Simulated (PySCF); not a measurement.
Timings for C4H10FO: PBE and PBE0

C4H10FO (SMILES C[O+](C)CCF) has 16 atoms, and is taken here with a charge of +1 and with spin multiplicity 1. An NMR calculation at the PBE0/pcSseg-1 level (152 basis functions) needed 25 s in PySCF, on 1 thread of an Arm Neoverse N1. Every run below took under a minute.

Neighbour distances: C–F 1.37 Å, C–O 1.44 to 1.46 Å, C–C 1.52 Å, C–H 1.09 to 1.10 Å. NMR calculations, run with PySCF 2.14.0 (with in-house routines). Settings: pcSseg-1 (152 functions); density fitting. Each run used 1 thread of an Arm Neoverse N1.

Method  Mean C shielding (ppm)  Mean H shielding (ppm)  HOMO–LUMO gap (eV)  Wall time  Notes
PBE     95.5                    26.77                   7.00                33 s
PBE0    102.6                   26.88                   10.09               25 s       also field gradients

No ratio is drawn from the two times, since the runs differ in settings.

Each time is the wall time of a single run on a shared host, where other jobs can slow it. Results belong to these settings; their convergence is not shown here.
